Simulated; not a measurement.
# Ca8Ti8HO24: results and run times by method

The system is a supercell of composition Ca8Ti8HO24 with a charge of −1 per cell. A run at the HSE06 level (41 atoms, 1×1×1 shifted k mesh) needed 26 s, on one NVIDIA H100 GPU and 2 threads of an AMD EPYC 7R13 (Zen 3). Every run below took under a minute.

Cell: 41 atoms, edges of 7.683 Å, angles of 90°, 11.06 Å³ per atom. Single points with forces, populations and analysis of states, run with an electronic-structure code. Settings: a 1×1×1 shifted k mesh; no spin polarisation; symmetry off. Each run used one NVIDIA H100 GPU and 2 threads of an AMD EPYC 7R13 (Zen 3).

| Method | Basis | Gap (eV) | Largest force (eV/Å) | Wall time | Notes |
| --- | --- | --- | --- | --- | --- |
| r²SCAN | PAW, 500 eV | 1.83 | 0.360 | 8.9 s |  |
| HSE06 | PAW, 420 eV | 2.89 | 0.502 | 26 s | also fields on a grid |

No ratio is drawn from the two times, since the runs differ in settings.

The HSE06 run was launched with `dft run in.yaml --threads 2 --pin off --max-ram 20900MiB --runs-dir r --events-out ev --progress --plain --backend cuda --devices 0, --max-vram 18GiB`.

Each time is the wall time of a single run on a shared host, where other jobs can slow it. Other jobs may have used the GPU too. The times of the program are those of a development build of December 2026. Gaps lie between the cell's highest filled and lowest empty level on the k mesh. The 1×1×1 mesh is coarse, and a denser one would cost more. Results belong to these settings; their convergence is not shown here.
